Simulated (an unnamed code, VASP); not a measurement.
# The cost of calculations on TiGe

The system is a crystal of composition TiGe. A run at the PBE0 level (2 atoms, 6×6×6 k mesh) took 2.3 h in VASP, with 1 MPI rank on an Intel Xeon Platinum 8259CL (Cascade Lake).

Cell: 2 atoms, space group Fm-3m, edges of 3.658 Å, angles of 60°, 17.30 Å³ per atom. Single points, computed with VASP 6.6.1. Settings: plane waves to 520 eV with PAW (Ge_d, Ti_sv); no spin polarisation.

| Method | k mesh | Gap (eV) | Pressure (GPa) | Wall time | Hardware |
| --- | --- | --- | --- | --- | --- |
| r²SCAN | 8×8×8 | none | 0.3 | 78 s | 1 MPI rank, AMD EPYC 7R13 (Zen 3) |
| PBE0 | 6×6×6 | none | −1.8 | 2.3 h | 1 MPI rank, Intel Xeon Platinum 8259CL (Cascade Lake) |

No cost ratio is given, since the runs differ in hardware and settings. The times of r²SCAN and PBE0 include a first step with PBE, which took 13 s and 11 s. A busy host probably lengthened the run of r²SCAN.

The starting cell is the same as above. Relaxation of cell and atoms, run with the unnamed code. Settings: plane waves to 500 eV with PAW; a 14×14×14 k mesh; no spin polarisation. r²SCAN result: relaxed volume 17.32 Å³/atom, no gap.

Each step of the PBE0 run was launched with `mpirun -np 1 vasp_std > vasp.out`.

Times are wall-clock times, each measured once on a host shared with other jobs, which makes it rough. Results belong to these settings; their convergence is not shown here.
